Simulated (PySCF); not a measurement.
Timings for C11H16GeOSi: B97-D and WP04

C11H16GeOSi (SMILES C[Si](C)(C)c1c[c]([GeH3])cc2ccoc12) has 30 atoms, and is taken here as neutral and with spin multiplicity 1. An NMR calculation at the WP04/6-31G* level (250 basis functions) took 85 s in PySCF, on 1 thread of an Arm Neoverse V2. Every run below took under five minutes.

Neighbour distances include: Ge–C 1.95 Å, Si–C 1.90 to 1.91 Å, C–O 1.35 Å, C–C 1.35 to 1.43 Å. NMR calculation with field gradients, computed with PySCF 2.14.0 (with in-house routines). Settings: 6-31G* (250 functions); density fitting. WP04 took 85 s on 1 thread of an Arm Neoverse V2. Result: mean C shielding 96.6 ppm, mean H shielding 30.00 ppm, HOMO–LUMO gap 4.89 eV.

Another geometry was used too. Neighbour distances include: Ge–C 1.94 Å, Si–C 1.91 Å, C–O 1.36 Å, C–C 1.35 to 1.43 Å. NMR calculation, run with PySCF 2.14.0 (with in-house routines). Settings: 6-31G* (250 functions); density fitting. B97-D took 1.8 min on 1 thread of an Arm Neoverse V2. Result: mean C shielding 103.8 ppm, mean H shielding 29.54 ppm, HOMO–LUMO gap 3.98 eV.

Times are wall-clock times, each measured once on a host shared with other jobs, which makes it rough. Results belong to these settings; their convergence is not shown here.
